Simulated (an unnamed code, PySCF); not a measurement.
# C4H10OP2: results and run times by method

C4H10OP2 (SMILES C=CCP(C)(=O)P) has 17 atoms, and is taken here as neutral and with spin multiplicity 1. A run at the CCSD(T)/def2-SVP level (156 basis functions) finished in 30 s in the unnamed code, on 4 threads of an Arm Neoverse V2.

Neighbour distances include: P–P 2.22 Å, P–O 1.50 Å, C–P 1.82 to 1.84 Å, C–C 1.33 to 1.49 Å. Single points, run with the unnamed code. Each one ran with 4 threads of an Arm Neoverse V2.

| Method | Basis | Energy (hartree) | Correlation energy (hartree) | Wall time | Notes |
| --- | --- | --- | --- | --- | --- |
| MP2 | def2-TZVPP (379 functions) | −914.98905 | −1.22693 | 9.9 s | 15 frozen orbitals |
| CCSD(T) | def2-SVP (156 functions) | −914.33072 | −1.09748 | 30 s | 15 frozen orbitals |

No cost ratio is given, since the runs differ in settings.

Another geometry was used too. Neighbour distances include: P–P 2.20 Å, P–O 1.47 Å, C–P 1.84 to 1.85 Å, C–C 1.32 to 1.49 Å. TDDFT calculation with polarisability and fields on a grid, computed with PySCF 2.14.0 (with in-house routines). Settings: def2-SVPD (231 functions); density fitting; PBE0 (6 singlets and 2 triplets). Result: lowest singlet excitation 5.76 eV, HOMO–LUMO gap 6.82 eV.

Another geometry was used too. Neighbour distances include: P–P 2.19 Å, P–O 1.47 Å, C–P 1.84 to 1.86 Å, C–C 1.32 to 1.49 Å. Single point, run with the unnamed code. Settings: def2-SVP (156 functions); no search from other starts. r²SCAN-D4 took 2.1 s on 4 threads of an Arm Neoverse V2. Result: energy −915.79512 hartree.

The CCSD(T)/def2-SVP run was launched with `dft run input.yaml --threads 4 --pin off --max-ram 7830MiB --events-out events.jsonl --progress --plain --runs-dir runs`.

Each time is the wall time of a single run on a host shared with other jobs, which makes it rough. The times of the unnamed code are those of a development build of December 2026. Unless noted, its times include a search for a lower state from other starts. The results hold for the settings shown, and need not be converged.
